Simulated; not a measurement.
# What HF and r²SCAN cost for AlGeNH5F

AlGeNH5F has 9 atoms, and is taken here as neutral and with spin multiplicity 1. A run at the r²SCAN-D4/def2-SVP level (103 basis functions) needed 2.1 s, on 2 threads of an Arm Neoverse V1. Every run below took under ten seconds.

Neighbour distances include: Al–Ge 2.87 Å, Ge–N 1.73 Å, Al–F 1.76 Å, Al–N 1.94 Å. No bond of normal length joins AlGeNH3F, H and H, which come within 0.81 Å. Single points, run with an electronic-structure code. Hardware for each run: 2 threads of an Arm Neoverse V1.

| Method | Basis | Energy (hartree) | Wall time | Notes |
| --- | --- | --- | --- | --- |
| r²SCAN-D4 | def2-SVP (103 functions) | −2476.51769 | 2.1 s | no search from other starts |
| HF | STO-3G (42 functions) | −2445.45417 | 0.22 s |  |

No cost ratio is given, since the runs differ in settings.

The r²SCAN-D4/def2-SVP run was launched with `dft run input.yaml --threads 2 --pin off --max-ram 4350MiB --events-out events.jsonl --progress --plain --runs-dir runs`.

Each time is the wall time of a single run on a shared host, where other jobs can slow it. The program was a development build of December 2026, and later builds may differ in speed. Unless noted, its times include a search for a lower state from other starts. Results belong to these settings; their convergence is not shown here.
